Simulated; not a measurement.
# How long does PBE0 take for Li9Cl9?

Li9Cl9 has 18 atoms, and is taken here with a charge of +1 and with spin multiplicity 2. A run at the PBE0-D4/def2-TZVP level (459 basis functions) finished in 78 s, on 4 threads of an Arm Neoverse V1, building on an earlier run. Every run below took under five minutes.

Neighbour distances: Li–Cl 2.30 to 2.67 Å, Li–Li 3.02 to 3.19 Å. Single points, computed with an electronic-structure code. Settings: def2-TZVP (459 functions); unrestricted; no search from other starts; started from an earlier run. Each run used 4 threads of an Arm Neoverse V1.

| Method | Energy (hartree) | Wall time |
| --- | --- | --- |
| PBE-D4 | −4208.61311 | 32 s |
| PBE0-D4 | −4208.98533 | 78 s |

No cost ratio is given, because of a start from an earlier run.

The PBE0-D4 run was launched with `dft run in.yaml --threads 4 --pin off --events-out ev --progress --plain --max-ram 9574MiB`.

Each time is the wall time of a single run on a shared host, where other jobs can slow it. The times of the program are those of a development build of December 2026. The results hold for the settings shown, and need not be converged.
